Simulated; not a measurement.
# How long does PBE0 take for C8H14Ga2?

C8H14Ga2 has 24 atoms, and is taken here as neutral and with spin multiplicity 3, which need not be its ground state. A run at the PBE0-D4/def2-TZVP level (428 basis functions) took 88 s, on 4 threads of an Arm Neoverse V2. Every run below took under five minutes.

Neighbour distances: Ga–Ga 2.88 Å, Ga–C 1.98 to 2.13 Å, C–C 1.24 Å, C–H 1.08 to 1.11 Å. Single points, run with an electronic-structure code. Settings: def2-TZVP (428 functions); unrestricted; no search from other starts. Each one ran with 4 threads of an Arm Neoverse V2.

| Method | Energy (hartree) | Wall time | Notes |
| --- | --- | --- | --- |
| PBE-D4 | −4161.86624 | 28 s | started from an earlier run |
| r²SCAN-D4 | −4162.65402 | 1.7 min | started from an earlier run |
| PBE0-D4 | −4161.97081 | 88 s |  |

No ratio to PBE-D4 is drawn for r²SCAN-D4 or PBE0-D4, because of different settings or a start from an earlier run.

The PBE0-D4 run was launched with `dft run in.yaml --threads 4 --pin off --events-out ev --progress --plain --max-ram 6963MiB`.

Times are wall-clock times, each measured once on a host shared with other jobs, which makes it rough. The program was a development build of December 2026, and later builds may differ in speed. Results belong to these settings; their convergence is not shown here.
